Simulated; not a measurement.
# The cost of calculations on CH7AlBNO

CH7AlBNO (SMILES [CH3][AlH][O]BN) has 12 atoms, and is taken here as neutral and with spin multiplicity 1. A run at the CCSD(T)/def2-TZVPP level (264 basis functions) took 2.9 min, on 4 threads of an Arm Neoverse V1. Every run below took under five minutes.

Neighbour distances include: Al–O 1.68 Å, Al–C 1.94 Å, B–O 1.35 Å, B–N 1.40 Å. Single points, computed with an electronic-structure code. Each run used 4 threads of an Arm Neoverse V1.

| Method | Basis | Energy (hartree) | Correlation energy (hartree) | HOMO–LUMO gap (eV) | Dipole (D) | Wall time | Notes |
| --- | --- | --- | --- | --- | --- | --- | --- |
| PBE-D4 | def2-TZVPP (264 functions) | −439.42756 | – | 4.90 | 1.34 | 2.6 s | also forces |
| r²SCAN-D4 | def2-TZVPP (264 functions) | −439.67822 | – | 5.57 | 1.32 | 5.5 s | also forces |
| PBE0-D4 | def2-TZVPP (264 functions) | −439.47055 | – | 7.04 | – | 2.9 s |  |
| ωB97M-V | def2-TZVPP (264 functions) | −439.71432 | – | 10.87 | 1.27 | 12 s | also forces |
| ωB97X-V | def2-TZVPP (264 functions) | −439.71342 | – | 11.32 | – | 8.5 s |  |
| B2PLYP | def2-TZVPP (264 functions) | −439.54429 | – | – | – | 5.5 s | 9 frozen orbitals |
| MP2 | def2-QZVPP (508 functions) | −438.98978 | −0.86210 | – | – | 23 s | 9 frozen orbitals |
| CCSD(T) | def2-TZVPP (264 functions) | −438.98520 | −0.87477 | – | – | 2.9 min | 9 frozen orbitals |

On like hardware and at like settings, r²SCAN-D4/def2-TZVPP took about 2.1 times as long as PBE-D4/def2-TZVPP, and ωB97M-V/def2-TZVPP about 4.6 times. No ratio to PBE-D4/def2-TZVPP is drawn for the other higher levels, since the runs differ in settings.

The CCSD(T)/def2-TZVPP run was launched with `dft run in.yaml --threads 4 --pin off --events-out ev --progress --plain --max-ram 10444MiB`.

Each time is the wall time of a single run on a host shared with other jobs, which makes it rough. The program was a development build of December 2026, and later builds may differ in speed. Unless noted, its times include a search for a lower state from other starts. The results hold for the settings shown, and need not be converged.
